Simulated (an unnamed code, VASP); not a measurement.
Mg12Sn3Ge3: results and run times by method

The system is an interface cell of composition Mg12Sn3Ge3. A run at the HSE06 level (18 atoms, 6×6×1 k mesh) finished in 2.0 min in the unnamed code, on 4 threads of an Intel Xeon 6975P-C (Granite Rapids).

Cell: 18 atoms, edges of 4.820, 4.820 and 22.669 Å, angles of 90°, 90° and 120°. Single point with fields on a grid, run with the unnamed code. Settings: plane waves to 420 eV with PAW (an earlier set); a 6×6×1 k mesh; no spin polarisation. HSE06 took 2.0 min on 4 threads of an Intel Xeon 6975P-C (Granite Rapids). Result: gap 0.04 eV.

The cell is the same as above. Single point with forces, stress and fields on a grid, run with VASP 6.6.1. Settings: plane waves to 520 eV with PAW (Ge_d, Mg, Sn_d); a 6×6×2 k mesh; no spin polarisation; PBE. Result: no gap, largest force 0.009 eV/Å.

The HSE06 run was launched with:
    dft run input.yaml --threads 4 --pin off --max-ram 10240MiB --backend cpu --events-out ev --progress --plain --runs-dir out

Times are wall-clock times, each measured once on a shared host, where other jobs can slow it. The unnamed code was a development build of December 2026, and later builds may differ in speed. Gaps lie between the cell's highest filled and lowest empty level on the k mesh. Results belong to these settings; their convergence is not shown here.
